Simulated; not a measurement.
# InSi2H9O: results and run times by method

InSi2H9O (SMILES [SiH3][OH+][InH2-][SiH3]) has 13 atoms, and is taken here as neutral and with spin multiplicity 1. A run at the CCSD(T)/def2-SVP level (121 basis functions) needed 18 s, on 2 threads of an Arm Neoverse V2. Every run below took under a minute.

Neighbour distances include: In–Si 2.59 Å, In–O 2.41 Å, Si–O 1.70 Å, In–H 1.74 Å. Single points, run with an electronic-structure code. Settings: core potential. Hardware for each run: 2 threads of an Arm Neoverse V2.
- MP2 (def2-TZVPP, 291 functions; 15 frozen orbitals): 8.7 s; energy −848.06603 hartree, correlation energy −0.81314 hartree
- CCSD(T) (def2-SVP, 121 functions; 15 frozen orbitals): 18 s; energy −847.52712 hartree, correlation energy −0.58515 hartree

No cost ratio is given, since the runs differ in settings.

Another geometry was used too. Neighbour distances include: In–Si 2.56 Å, In–O 2.48 Å, Si–O 1.65 Å, In–H 1.77 Å. Single point, run with an electronic-structure code. Settings: def2-SVP (121 functions); no search from other starts; core potential. r²SCAN-D4 took 2.4 s on 2 threads of an Arm Neoverse V2. Result: energy −849.47514 hartree, HOMO–LUMO gap 4.75 eV.

The CCSD(T)/def2-SVP run was launched with `dft run input.yaml --threads 2 --pin off --max-ram 5220MiB --events-out events.jsonl --progress --plain --runs-dir runs`.

Each time is the wall time of a single run on a shared host, where other jobs can slow it. The times of the program are those of a development build of December 2026. Unless noted, its times include a search for a lower state from other starts. Results belong to these settings; their convergence is not shown here.
